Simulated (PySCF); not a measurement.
C4H6Se: results and run times by method

C4H6Se (SMILES CC#CC[SeH]) has 11 atoms, and is taken here as neutral and with spin multiplicity 1. An NMR calculation at the PBE0/pcSseg-1 level (139 basis functions) took 15 s in PySCF, on 1 thread of an Intel Xeon Platinum 8488C (Sapphire Rapids).

Neighbour distances: C–Se 1.97 Å, C–C 1.21 to 1.45 Å, Se–H 1.47 Å, C–H 1.10 Å. NMR calculations, run with PySCF 2.14.0 (with in-house routines). Settings: density fitting. Hardware for each run: 1 thread of an Intel Xeon Platinum 8488C (Sapphire Rapids).

Method  Basis                     Mean C shielding (ppm)  Mean H shielding (ppm)  HOMO–LUMO gap (eV)  Wall time  Notes
KT3     pcSseg-2 (291 functions)  136.0                   28.87                   4.19                44 s
PBE0    pcSseg-1 (139 functions)  137.4                   28.96                   6.39                15 s       also field gradients and fields on a grid

No cost ratio is given, since the runs differ in settings.

Times are wall-clock times, each measured once on a shared host, where other jobs can slow it. The results hold for the settings shown, and need not be converged.
